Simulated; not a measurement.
# Timings for C6H8BN: r²SCAN, CCSD(T) and more

C6H8BN (SMILES C=CBn1cccc1) has 16 atoms, and is taken here as neutral and with spin multiplicity 1. A run at the CCSD(T)/def2-SVP level (152 basis functions) needed 27 s, on 4 threads of an Intel Xeon Platinum 8259CL (Cascade Lake). Every run below took under a minute.

Neighbour distances include: C–N 1.40 Å, C–C 1.35 to 1.44 Å, B–N 1.44 Å, B–C 1.55 Å. Single points, run with an electronic-structure code. Each one ran with 4 threads of an Intel Xeon Platinum 8259CL (Cascade Lake).
- MP2 (def2-TZVPP, 360 functions; 8 frozen orbitals): 11 s; energy −312.36711 hartree, correlation energy −1.25306 hartree
- CCSD(T) (def2-SVP, 152 functions; 8 frozen orbitals): 27 s; energy −311.90891 hartree, correlation energy −1.13534 hartree

No ratio is drawn from the two times, since the runs differ in settings.

Another geometry was used too. Neighbour distances include: C–N 1.38 Å, C–C 1.33 to 1.42 Å, B–N 1.42 Å, B–C 1.55 Å. Single point, computed with an electronic-structure code. Settings: def2-SVP (152 functions); no search from other starts. r²SCAN-D4 took 1.8 s on 4 threads of an Intel Xeon Platinum 8259CL (Cascade Lake). Result: energy −312.62848 hartree.

The CCSD(T)/def2-SVP run was launched with `dft run input.yaml --threads 4 --pin off --max-ram 7830MiB --events-out events.jsonl --progress --plain --runs-dir runs`.

Each time is the wall time of a single run on a host shared with other jobs, which makes it rough. The times of the program are those of a development build of December 2026. Unless noted, its times include a search for a lower state from other starts. Results belong to these settings; their convergence is not shown here.
